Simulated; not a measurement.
# What PBE and CCSD(T) cost for Si3O6

Si3O6 has 9 atoms, and is taken here with a charge of +1 and with spin multiplicity 2. A run at the CCSD(T)/def2-SVP level (138 basis functions) took 39 s, on 4 threads of an Intel Xeon 6975P-C (Granite Rapids), building on an earlier run.

Neighbour distances: Si–Si 2.38 Å, Si–O 1.51 to 1.68 Å. Single points, run with an electronic-structure code. Settings: unrestricted; no search from other starts. Each run used 4 threads of an Intel Xeon 6975P-C (Granite Rapids).

| Method | Basis | Energy (hartree) | Correlation energy (hartree) | Wall time | Notes |
| --- | --- | --- | --- | --- | --- |
| PBE-D4 | def2-TZVP (297 functions) | −1319.13001 | – | 4.7 s | started from an earlier run |
| PBE0-D4 | def2-TZVP (297 functions) | −1319.15874 | – | 45 s |  |
| PBE-QIDH | def2-TZVP (297 functions) | −1318.81440 | – | 19 s | 21 frozen orbitals; started from an earlier run |
| CCSD(T) | def2-SVP (138 functions) | −1316.57521 | −1.34312 | 39 s | 21 frozen orbitals; started from an earlier run |

No ratio to PBE-D4/def2-TZVP is drawn for PBE0-D4/def2-TZVP, PBE-QIDH/def2-TZVP or CCSD(T)/def2-SVP, because of different settings or a start from an earlier run.

The CCSD(T)/def2-SVP run was launched with `dft run in.yaml --threads 4 --pin off --events-out ev --progress --plain --max-ram 4787MiB`.

Times are wall-clock times, each measured once on a shared host, where other jobs can slow it. The times of the program are those of a development build of December 2026. Results belong to these settings; their convergence is not shown here.
